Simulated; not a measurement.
# AlSiH5SO2: results and run times by method

AlSiH5SO2 has 10 atoms, and is taken here with a charge of +1 and with spin multiplicity 2. A run at the B3LYP/6-31G* level (97 basis functions) finished in 81 s, on 1 thread of an Arm Neoverse V2. Every run below took under five minutes.

Neighbour distances include: Al–S 2.17 Å, Si–O 1.62 Å, Al–O 1.67 to 1.68 Å, S–H 1.34 Å. Single points, computed with an electronic-structure code. Settings: unrestricted. Each one ran with 1 thread of an Arm Neoverse V2.

| Method | Basis | Energy (hartree) | Wall time |
| --- | --- | --- | --- |
| HF | 3-21G (67 functions) | −1075.21096 | 8.1 s |
| B3LYP | 6-31G* (97 functions) | −1083.39511 | 81 s |

No cost ratio is given, since the runs differ in settings.

The B3LYP/6-31G* run was launched with `dft run in.yaml --threads 1 --pin off --max-ram 2610MiB --events-out events.jsonl --progress --plain --runs-dir runs`.

Each time is the wall time of a single run on a shared host, where other jobs can slow it. The program was a development build of December 2026, and later builds may differ in speed. Unless noted, its times include a search for a lower state from other starts. Results belong to these settings; their convergence is not shown here.
